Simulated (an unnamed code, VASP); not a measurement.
# The cost of calculations on RuNiSn

The system is a crystal of composition RuNiSn. A run at the r²SCAN level (6 atoms, 9×9×7 k mesh) finished in 22 min in VASP, with 1 MPI rank on an Intel Xeon.

Cell: 6 atoms, space group P6_3/mmc, edges of 4.244, 4.244 and 5.365 Å, angles of 90°, 90° and 60°, 13.95 Å³ per atom. Single point with forces and stress, computed with the unnamed code. Settings: plane waves to 420 eV with PAW; a 5×5×4 k mesh; no spin polarisation; PBEsol. Result: no gap, pressure 6.4 GPa.

Another cell: 6 atoms, space group P6_3/mmc, edges of 4.193, 4.193 and 5.300 Å, angles of 90°, 90° and 60°, 13.45 Å³ per atom. Single point with forces and stress, run with VASP 6.6.1. Settings: plane waves to 660 eV with PAW (Ni, Ru_pv, Sn_d); a 9×9×7 k mesh; no spin polarisation. r²SCAN took 22 min with 1 MPI rank on an Intel Xeon. Result: no gap, pressure 19.8 GPa.

The time of r²SCAN includes a first step with PBE, which took 6.8 min.

Each step of the r²SCAN run was launched with `mpirun -np 1 vasp_std > vasp.out`.

Each time is the wall time of a single run on a host shared with other jobs, which makes it rough. Results belong to these settings; their convergence is not shown here.
